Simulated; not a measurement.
Timings for B6Sb6: PBE, PBE0 and more

B6Sb6 has 12 atoms, and is taken here as neutral and with spin multiplicity 3, which need not be its ground state. A run at the PBE0-D4/def2-SVP level (240 basis functions) needed 42 s, on 4 threads of an Arm Neoverse V2. Every run below took under a minute.

Neighbour distances: Sb–Sb 2.88 to 3.07 Å, B–Sb 2.24 to 2.76 Å, B–B 1.58 to 1.92 Å. Single points, run with an electronic-structure code. Settings: def2-SVP (240 functions); unrestricted; no search from other starts; core potential. Each one ran with 4 threads of an Arm Neoverse V2.

Method     Energy (hartree)  Wall time  Notes
PBE-D4     −1590.36640       17 s       started from an earlier run
r²SCAN-D4  −1591.02685       48 s       started from an earlier run
PBE0-D4    −1590.43220       42 s

No ratio to PBE-D4 is drawn for r²SCAN-D4 or PBE0-D4, because of different settings or a start from an earlier run.

The PBE0-D4 run was launched with:
    dft run in.yaml --threads 4 --pin off --events-out ev --progress --plain --max-ram 6963MiB

Each time is the wall time of a single run on a shared host, where other jobs can slow it. The times of the program are those of a development build of December 2026. The results hold for the settings shown, and need not be converged.
